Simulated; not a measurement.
# How long does PBE0 take for GaAlSiH3Cl?

GaAlSiH3Cl (SMILES [Cl][AlH][SiH2][Ga]) has 7 atoms, and is taken here as neutral and with spin multiplicity 3, which need not be its ground state. A run at the PBE0/def2-TZVPD level (213 basis functions) took 1.9 min, on 1 thread of an Intel Xeon at 2.5 GHz (Skylake/Cascade Lake). Every run below took under five minutes.

Neighbour distances include: Ga–Si 2.64 Å, Al–Cl 2.18 Å, Al–Si 2.39 Å, Si–H 1.50 to 1.51 Å. Single point, computed with an electronic-structure code. Settings: def2-TZVPD (213 functions); unrestricted. PBE0 took 1.9 min on 1 thread of an Intel Xeon at 2.5 GHz (Skylake/Cascade Lake). Result: energy −2918.15578 hartree.

Another geometry was used too. Neighbour distances include: Ga–Si 2.64 Å, Al–Cl 2.20 Å, Al–Si 2.37 Å, Si–H 1.50 to 1.51 Å. Single point, computed with an electronic-structure code. Settings: def2-SVP (101 functions); unrestricted; no search from other starts. r²SCAN-D4 took 13 s on 1 thread of an Intel Xeon at 2.5 GHz (Skylake/Cascade Lake). Result: energy −2918.12003 hartree.

The PBE0/def2-TZVPD run was launched with `dft run input.yaml --threads 1 --pin off --max-ram 2610MiB --events-out events.jsonl --progress --plain --runs-dir runs`.

Times are wall-clock times, each measured once on a shared host, where other jobs can slow it. The program was a development build of December 2026, and later builds may differ in speed. Unless noted, its times include a search for a lower state from other starts. The results hold for the settings shown, and need not be converged.
